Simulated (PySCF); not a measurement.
# The cost of calculations on C3LaN3

C3LaN3 has 7 atoms, and is taken here as neutral and with spin multiplicity 1. A run at the PBE0 level (116 basis functions) finished in 4.8 s in PySCF, on 2 threads of an Intel Xeon 6975P-C (Granite Rapids), building on an earlier run. Every run below took under ten seconds.

Neighbour distances: La–N 2.35 Å, C–N 1.19 Å. Single points with forces, computed with PySCF 2.14.0. Settings: La def2-SVP with ECP46, N def2-SVP, C def2-SVP (116 functions); density fitting; started from an earlier run. Each one ran with 2 threads of an Intel Xeon 6975P-C (Granite Rapids).

| Method | Energy (hartree) | HOMO–LUMO gap (eV) | Wall time |
| --- | --- | --- | --- |
| BP86 | −310.01141 | 3.00 | 5.7 s |
| M06-L | −309.91688 | 3.74 | 7.2 s |
| HF | −307.97309 | 11.67 | 1.9 s |
| PBE0 | −309.61562 | 5.08 | 4.8 s |

No ratio to BP86 is drawn for M06-L or PBE0, because of a start from an earlier run.

The PBE0 run was launched with `OMP_NUM_THREADS=2 python run.py`.

Times are wall-clock times, each measured once on a shared host, where other jobs can slow it. The results hold for the settings shown, and need not be converged.
